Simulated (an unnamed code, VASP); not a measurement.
# How long does HSE06 take for Al31CN32?

The system is a supercell of composition Al31CN32 with a charge of −1 per cell. A run at the HSE06 level (64 atoms, 1×1×1 shifted k mesh) took 8.0 s in the unnamed code, on one NVIDIA GB200 GPU and 8 threads of an Arm Neoverse V2.

Cell: 64 atoms, edges of 8.755 Å, angles of 90°, 10.49 Å³ per atom. Single point with forces, populations and analysis of states, computed with the unnamed code. Settings: plane waves to 420 eV with PAW; a 1×1×1 shifted k mesh; no spin polarisation; symmetry off. HSE06 took 8.0 s on one NVIDIA GB200 GPU and 8 threads of an Arm Neoverse V2. Result: gap 3.17 eV, largest force 0.340 eV/Å.

The cell is the same as above. Single point with forces and stress, run with VASP 6.6.1. Settings: plane waves to 520 eV with PAW (Al, C, N); a 1×1×1 shifted k mesh; no spin polarisation; symmetry off. PBEsol result: largest force 0.109 eV/Å.

A busy host probably lengthened the run of PBEsol.

The HSE06 run was launched with `dft run in.yaml --threads 8 --pin off --max-ram 118750MiB --runs-dir r --events-out ev --progress --plain --backend cuda --devices 0, --max-vram 170GiB`.

Each time is the wall time of a single run on a shared host, where other jobs can slow it. Other jobs may have used the GPU too. The times of the unnamed code are those of a development build of December 2026. Gaps lie between the cell's highest filled and lowest empty level on the k mesh. The 1×1×1 mesh is coarse, and a denser one would cost more. The results hold for the settings shown, and need not be converged.
